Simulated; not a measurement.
# The cost of calculations on C2H6AlNO

C2H6AlNO has 11 atoms, and is taken here as neutral and with spin multiplicity 1. A run at the CCSD(T)/def2-TZVPP level (250 basis functions) took 63 s, on 4 threads of an Intel Xeon Platinum 8488C (Sapphire Rapids).

Neighbour distances include: Al–N 1.76 Å, Al–C 2.00 to 2.39 Å, C–O 1.43 Å, C–N 1.47 Å. Single points, run with an electronic-structure code. Each run used 4 threads of an Intel Xeon Platinum 8488C (Sapphire Rapids).

| Method | Basis | Energy (hartree) | Correlation energy (hartree) | HOMO–LUMO gap (eV) | Dipole (D) | Wall time | Notes |
| --- | --- | --- | --- | --- | --- | --- | --- |
| LDA | def2-TZVPP (250 functions) | −449.52977 | – | 3.48 | – | 0.85 s |  |
| revPBE-D4 | def2-TZVPP (250 functions) | −452.20823 | – | 3.62 | – | 1.3 s |  |
| B97M-V | def2-TZVPP (250 functions) | −452.21348 | – | 4.05 | – | 4.4 s |  |
| r²SCAN-D4 | def2-TZVPP (250 functions) | −452.15934 | – | 4.11 | 1.12 | 2.6 s | also forces |
| HSE06-D4 | def2-TZVPP (250 functions) | −451.93687 | – | 4.88 | – | 2.1 s |  |
| PBE0-D4 | def2-TZVPP (250 functions) | −451.95416 | – | 5.65 | – | 1.9 s |  |
| r²SCAN0-D4 | def2-TZVPP (250 functions) | −452.12779 | – | 5.99 | – | 2.6 s |  |
| PBE-QIDH | def2-TZVPP (250 functions) | −451.82869 | – | – | – | 3.5 s | 9 frozen orbitals |
| MP2 | def2-QZVPP (478 functions) | −451.46763 | −0.92597 | – | – | 15 s | 9 frozen orbitals |
| RPA@PBE | def2-TZVPP (250 functions) | −451.86478 | −1.39735 | – | – | 3.8 s | 9 frozen orbitals |
| CCSD(T) | def2-TZVPP (250 functions) | −451.45716 | −0.93266 | – | – | 63 s | 9 frozen orbitals |

With matching settings and hardware, PBE-QIDH/def2-TZVPP took about 2.7 times as long as revPBE-D4/def2-TZVPP, RPA@PBE/def2-TZVPP about 2.9 times and CCSD(T)/def2-TZVPP about 48 times. No ratio to revPBE-D4/def2-TZVPP is drawn for r²SCAN-D4/def2-TZVPP or MP2/def2-QZVPP, since the runs differ in settings.

The CCSD(T)/def2-TZVPP run was launched with `dft run in.yaml --threads 4 --pin off --events-out ev --progress --plain --max-ram 10444MiB`.

Times are wall-clock times, each measured once on a shared host, where other jobs can slow it. The times of the program are those of a development build of December 2026. Unless noted, its times include a search for a lower state from other starts. Results belong to these settings; their convergence is not shown here.
